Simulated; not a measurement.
# The cost of calculations on C8H6O

C8H6O (SMILES C#Cc1ccccc1O) has 15 atoms, and is taken here as neutral and with spin multiplicity 3, which need not be its ground state. A run at the PBE0/def2-SVPD level (231 basis functions) needed 18 s, on 4 threads of an Arm Neoverse V1. Every run below took under a minute.

Neighbour distances: C–O 1.34 Å, C–C 1.22 to 1.42 Å, O–H 0.97 Å, C–H 1.07 to 1.09 Å. Single point, computed with an electronic-structure code. Settings: def2-SVPD (231 functions); unrestricted. PBE0 took 18 s on 4 threads of an Arm Neoverse V1. Result: energy −382.78952 hartree.

Another geometry was used too. Neighbour distances: C–O 1.36 Å, C–C 1.20 to 1.42 Å, O–H 0.97 Å, C–H 1.05 to 1.08 Å. Single point, run with an electronic-structure code. Settings: def2-SVP (156 functions); unrestricted; no search from other starts. r²SCAN-D4 took 4.8 s on 4 threads of an Arm Neoverse V1. Result: energy −382.99603 hartree.

The PBE0/def2-SVPD run was launched with `dft run input.yaml --threads 4 --pin off --max-ram 7830MiB --events-out events.jsonl --progress --plain --runs-dir runs`.

Times are wall-clock times, each measured once on a shared host, where other jobs can slow it. The program was a development build of December 2026, and later builds may differ in speed. Unless noted, its times include a search for a lower state from other starts. The results hold for the settings shown, and need not be converged.
